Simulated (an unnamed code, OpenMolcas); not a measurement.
# The cost of calculations on BSiH4O2F

BSiH4O2F (SMILES O[SiH2]B(O)F) has 9 atoms, and is taken here as neutral and with spin multiplicity 3, which need not be its ground state. A run at the CCSD(T)/def2-SVP level (94 basis functions) needed 3.0 min in the unnamed code, on 1 thread of an Arm Neoverse V2.

Neighbour distances include: Si–O 1.65 Å, B–Si 2.04 Å, B–F 1.34 Å, B–O 1.35 Å. Single points, computed with the unnamed code. Settings: def2-SVP (94 functions); unrestricted. Hardware for each run: 1 thread of an Arm Neoverse V2.

| Method | Energy (hartree) | Correlation energy (hartree) | Wall time | Notes |
| --- | --- | --- | --- | --- |
| PBE | −566.23636 | – | 17 s |  |
| revPBE | −566.52860 | – | 17 s |  |
| r²SCAN | −566.52241 | – | 37 s |  |
| HF | −564.74610 | – | 7.5 s |  |
| B3LYP | −566.69837 | – | 23 s |  |
| PBE0 | −566.26470 | – | 23 s |  |
| ωB97M-V | −566.55462 | – | 3.8 min |  |
| B2PLYP | −566.30528 | – | 21 s | 9 frozen orbitals |
| MP2 | −565.46493 | −0.71883 | 8.4 s | 9 frozen orbitals |
| RPA@PBE | −565.83117 | −1.15101 | 30 s | 9 frozen orbitals |
| CCSD(T) | −565.51733 | −0.77123 | 3.0 min | 9 frozen orbitals |

No ratio to PBE is drawn for the higher levels, because of different settings or searches for a lower state. MP2 gives 93 % of the correlation energy of CCSD(T).

The geometry is the same as above. Single points, run with OpenMolcas 26.06. Settings: def2-SVP (94 functions); unrestricted. Each run used 1 thread of an Intel Xeon 6975P-C (Granite Rapids).

| Method | Energy (hartree) | Dipole (D) |
| --- | --- | --- |
| PBE | −566.23636 | 1.33 |
| r²SCAN | −566.52241 | 1.22 |
| HF | −564.74610 | 0.96 |
| PBE0 | −566.26470 | 1.14 |

The CCSD(T) run was launched with `dft run job.yaml --threads 1 --pin off --max-ram 3480MiB --events-out events.jsonl --progress --plain --runs-dir runs`.

Times are wall-clock times, each measured once on a host shared with other jobs, which makes it rough. The unnamed code was a development build of December 2026, and later builds may differ in speed. Unless noted, its times include a search for a lower state from other starts. Results belong to these settings; their convergence is not shown here.
